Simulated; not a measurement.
# C5H5FP2: results and run times by method

C5H5FP2 (SMILES Cc1cpcpc1F) has 13 atoms, and is taken here as neutral and with spin multiplicity 1. A run at the CCSD(T)/def2-SVP level (145 basis functions) needed 30 s, on 4 threads of an Arm Neoverse V1. Every run below took under a minute.

Neighbour distances: C–P 1.73 to 1.75 Å, C–F 1.35 Å, C–C 1.40 to 1.51 Å, C–H 1.10 Å. Single points, run with an electronic-structure code. Each one ran with 4 threads of an Arm Neoverse V1.
- MP2 (def2-TZVPP, 340 functions; 16 frozen orbitals): 13 s; energy −974.59837 hartree, correlation energy −1.34315 hartree
- CCSD(T) (def2-SVP, 145 functions; 16 frozen orbitals): 30 s; energy −973.85528 hartree, correlation energy −1.17387 hartree

No cost ratio is given, since the runs differ in settings.

Another geometry was used too. Neighbour distances: C–P 1.73 to 1.74 Å, C–F 1.36 Å, C–C 1.38 to 1.50 Å, C–H 1.08 to 1.09 Å. Single point, computed with an electronic-structure code. Settings: def2-SVP (145 functions); no search from other starts. r²SCAN-D4 took 2.3 s on 4 threads of an Arm Neoverse V1. Result: energy −975.42929 hartree.

The CCSD(T)/def2-SVP run was launched with `dft run input.yaml --threads 4 --pin off --max-ram 7830MiB --events-out events.jsonl --progress --plain --runs-dir runs`.

Each time is the wall time of a single run on a shared host, where other jobs can slow it. The times of the program are those of a development build of December 2026. Unless noted, its times include a search for a lower state from other starts. The results hold for the settings shown, and need not be converged.
